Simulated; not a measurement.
# The cost of calculations on Li33F31

The system is a supercell of composition Li33F31 with a charge of −2 per cell. A run at the HSE06 level (64 atoms, 1×1×1 shifted k mesh) needed 7.4 s, on one NVIDIA GB200 GPU and 8 threads of an Arm Neoverse V2. Every run below took under a minute.

Cell: 64 atoms, edges of 8.015 Å, angles of 90°, 8.05 Å³ per atom. Single point with forces, populations and analysis of states, run with an electronic-structure code. Settings: plane waves to 420 eV with PAW; a 1×1×1 shifted k mesh; no spin polarisation; symmetry off. HSE06 took 7.4 s on one NVIDIA GB200 GPU and 8 threads of an Arm Neoverse V2. Result: gap 3.06 eV, largest force 0.075 eV/Å.

Starting cell: 64 atoms, edges of 8.015 Å, angles of 90°, 8.05 Å³ per atom. Its atoms' positions may differ from those above. Relaxation of the atoms, computed with an electronic-structure code. Further output: populations. Settings: plane waves to 420 eV with PAW; a 1×1×1 shifted k mesh; no spin polarisation; symmetry off. PBEsol took 18 s on one NVIDIA GB200 GPU and 8 threads of an Arm Neoverse V2. Result: gap 2.08 eV.

The HSE06 run was launched with `dft run in.yaml --threads 8 --pin off --max-ram 118750MiB --runs-dir r --events-out ev --progress --plain --backend cuda --devices 0, --max-vram 170GiB`.

Each time is the wall time of a single run on a host shared with other jobs, which makes it rough. Other jobs may have used the GPU too. The program was a development build of December 2026, and later builds may differ in speed. Gaps lie between the cell's highest filled and lowest empty level on the k mesh. The 1×1×1 mesh is coarse, and a denser one would cost more. The results hold for the settings shown, and need not be converged.
